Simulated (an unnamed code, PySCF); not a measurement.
How long does CCSD(T) take for C4H9FGe?

C4H9FGe (SMILES FC1C[CH2][GeH2][CH2]1) has 15 atoms, and is taken here as neutral and with spin multiplicity 1. A run at the CCSD(T)/def2-SVP level (147 basis functions) needed 59 s in the unnamed code, on 4 threads of an Arm Neoverse N1.

Neighbour distances include: Ge–C 1.99 Å, C–F 1.40 Å, C–C 1.53 to 1.54 Å, Ge–H 1.54 Å. Single points, run with the unnamed code. Each one ran with 4 threads of an Arm Neoverse N1.

Method   Basis                       Energy (hartree)  Correlation energy (hartree)  Wall time  Notes
MP2      def2-TZVPP (329 functions)  −2332.80971       −1.19473                      14 s       14 frozen orbitals
CCSD(T)  def2-SVP (147 functions)    −2332.11656       −1.06054                      59 s       14 frozen orbitals

No ratio is drawn from the two times, since the runs differ in settings.

Another geometry was used too. Neighbour distances include: Ge–C 1.98 to 1.99 Å, C–F 1.39 Å, C–C 1.52 to 1.53 Å, Ge–H 1.50 to 1.51 Å. TDDFT calculation with polarisability and fields on a grid, computed with PySCF 2.14.0 (with in-house routines). Settings: def2-SVPD (213 functions); density fitting; PBE0 (6 singlets and 2 triplets). Result: lowest singlet excitation 7.42 eV, HOMO–LUMO gap 8.55 eV.

Another geometry was used too. Neighbour distances include: Ge–C 1.98 Å, C–F 1.39 Å, C–C 1.52 to 1.53 Å, Ge–H 1.50 to 1.51 Å. Single point, run with the unnamed code. Settings: def2-SVP (147 functions); no search from other starts. r²SCAN-D4 took 3.9 s on 4 threads of an Arm Neoverse N1. Result: energy −2334.08879 hartree.

The CCSD(T)/def2-SVP run was launched with:
    dft run input.yaml --threads 4 --pin off --max-ram 7830MiB --events-out events.jsonl --progress --plain --runs-dir runs

Each time is the wall time of a single run on a host shared with other jobs, which makes it rough. The unnamed code was a development build of December 2026, and later builds may differ in speed. Unless noted, its times include a search for a lower state from other starts. Results belong to these settings; their convergence is not shown here.
